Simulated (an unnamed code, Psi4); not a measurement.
The cost of calculations on BeF2

BeF2 has 3 atoms, and is taken here with a charge of −1 and with spin multiplicity 2.

Neighbour distances: Be–F 1.37 Å. Single points, computed with the unnamed code. Settings: STO-3G (15 functions); unrestricted. Each run used 1 thread of an Arm Neoverse V1.

Method    Energy (hartree)  Correlation energy (hartree)  Wall time  Notes
BLYP      −211.13722        –                             3.3 s
PBE       −210.98112        –                             3.3 s
r²SCAN    −211.13815        –                             11 s
HF        −210.31698        –                             0.18 s
B3LYP     −211.18972        –                             1.4 s
HSE06     −210.99950        –                             2.0 s
ωB97M-V   −211.19390        –                             20 s
B2PLYP    −210.93788        –                             2.3 s      2 frozen orbitals
MP2       −210.37518        −0.05820                      0.22 s     2 frozen orbitals
RPA@PBE   −210.47427        −0.20116                      4.2 s      2 frozen orbitals
CCSD(T)   −210.39153        −0.07455                      0.51 s     2 frozen orbitals
CCSDT     −210.39193        −0.07495                      1.9 s      2 frozen orbitals
CCSDT(Q)  −210.39244        −0.07546                      4.5 s      2 frozen orbitals
CCSDTQ    −210.39220        −0.07521                      1.9 min    2 frozen orbitals
full CI   −210.40264        –                             2.4 s      2 frozen orbitals

No ratio to PBE is drawn for the higher levels, because of different settings or searches for a lower state. CCSDTQ lies 0.67 millihartree below CCSD(T). The T1 diagnostic reaches 0.083, so coupled cluster is less dependable here than usual.

The geometry is the same as above. Single points, computed with Psi4 1.11. Settings: def2-TZVPPD (102 functions); unrestricted.

Method      Energy (hartree)  Correlation energy (hartree)  Notes
ωB97X-V     −214.58645        –
DSD-PBEP86  −214.38837        –                             2 frozen orbitals; density fitting for correlation
MP2         −214.46172        −0.55856                      -1 frozen orbital; sfX2C; density fitting; density fitting for correlation; also forces
MP3         −214.31977        −0.58272                      2 frozen orbitals

No ratio to ωB97X-V is drawn for DSD-PBEP86, MP2 or MP3, since the runs differ in hardware or settings. The highest filled level lies above zero in at least one run, where the extra charge is then held only by the finite basis.

The MP3/def2-TZVPPD run was launched with:
    python bef2.py

Times are wall-clock times, each measured once on a shared host, where other jobs can slow it. The unnamed code was a development build of December 2026, and later builds may differ in speed. Unless noted, its times include a search for a lower state from other starts. The results hold for the settings shown, and need not be converged.
